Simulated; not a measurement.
# Timings for Be2S2: PBE, CCSD(T) and more

Be2S2 has 4 atoms, and is taken here with a charge of +1 and with spin multiplicity 2. A run at the CCSD(T)/def2-TZVPP level (122 basis functions) needed 14 s, on 4 threads of an Arm Neoverse V1, building on an earlier run.

Neighbour distances: S–S 2.01 Å, Be–S 2.05 Å, Be–Be 1.99 Å. Single points, computed with an electronic-structure code. Settings: unrestricted; no search from other starts; started from an earlier run. Hardware for each run: 4 threads of an Arm Neoverse V1.
- PBE-D4 (def2-TZVP, 112 functions; also forces): 1.4 s; energy −825.20442 hartree
- r²SCAN-D4 (def2-TZVP, 112 functions): 2.7 s; energy −825.52467 hartree
- HF (def2-TZVP, 112 functions): 1.1 s; energy −824.08763 hartree
- PBE0-D4 (def2-TZVP, 112 functions): 2.6 s; energy −825.27330 hartree
- B2PLYP (def2-TZVP, 112 functions; 10 frozen orbitals): 1.9 s; energy −825.32217 hartree
- CCSD(T) (def2-TZVPP, 122 functions; 10 frozen orbitals): 14 s; energy −824.58924 hartree, correlation energy −0.50147 hartree

No ratio to PBE-D4/def2-TZVP is drawn for the higher levels, since the runs differ in settings.

The CCSD(T)/def2-TZVPP run was launched with `dft run in.yaml --threads 4 --pin off --events-out ev --progress --plain --max-ram 3916MiB`.

Each time is the wall time of a single run on a host shared with other jobs, which makes it rough. The times of the program are those of a development build of December 2026. Results belong to these settings; their convergence is not shown here.
